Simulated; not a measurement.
# The cost of calculations on Sn2S4

Sn2S4 has 6 atoms, and is taken here with a charge of −1 and with spin multiplicity 2. A run at the PBE0-D4/def2-TZVPD level (296 basis functions) needed 41 s, on 4 threads of an Arm Neoverse V1. Every run below took under a minute.

Neighbour distances: Sn–S 2.56 to 2.68 Å, S–S 2.15 Å. Single points, run with an electronic-structure code. Settings: def2-TZVPD (296 functions); unrestricted; no search from other starts; core potential. Each run used 4 threads of an Arm Neoverse V1.
- PBE-D4 (started from an earlier run): 15 s; energy −2021.00191 hartree
- r²SCAN-D4 (started from an earlier run): 37 s; energy −2021.70707 hartree
- PBE0-D4: 41 s; energy −2021.11747 hartree

No ratio to PBE-D4 is drawn for r²SCAN-D4 or PBE0-D4, because of different settings or a start from an earlier run. The highest filled level lies above zero in at least one run, where the extra charge is then held only by the finite basis.

The PBE0-D4 run was launched with `dft run in.yaml --threads 4 --pin off --events-out ev --progress --plain --max-ram 4787MiB`.

Times are wall-clock times, each measured once on a shared host, where other jobs can slow it. The program was a development build of December 2026, and later builds may differ in speed. The results hold for the settings shown, and need not be converged.
